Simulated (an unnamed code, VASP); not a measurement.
# BaPdO2: PBEsol and r²SCAN

The system is a crystal of composition BaPdO2. A relaxation of cell and atoms at the r²SCAN+rVV10 level (8 atoms, 8×8×8 k mesh) took 2.8 min in the unnamed code, on 2 threads of an AMD EPYC 7R13 (Zen 3).

Starting cell: 8 atoms, space group I-42d, edges of 7.007 Å, angles of 140.3°, 140.3° and 57.3°, 17.37 Å³ per atom. Relaxation of cell and atoms, run with the unnamed code. Settings: plane waves to 500 eV with PAW; an 8×8×8 k mesh; no spin polarisation. r²SCAN+rVV10 took 2.8 min on 2 threads of an AMD EPYC 7R13 (Zen 3). Result: relaxed volume 17.58 Å³/atom, gap 0.08 eV.

The cell is the same as at the start above. Single point with forces and stress, run with VASP 6.6.1. Settings: plane waves to 600 eV with PAW (Ba_sv, O, Pd); a 6×6×6 k mesh; no spin polarisation; PBEsol. Result: gap 0.13 eV, pressure 1.3 GPa, largest force 0.161 eV/Å.

The r²SCAN+rVV10 run was launched with `dft run input.yaml --threads 2 --pin off --max-ram 29491MiB --backend cpu --events-out ev --progress --plain --runs-dir out`.

Times are wall-clock times, each measured once on a host shared with other jobs, which makes it rough. The times of the unnamed code are those of a development build of December 2026. Gaps are read on the k mesh, which can miss the band edges. Results belong to these settings; their convergence is not shown here.
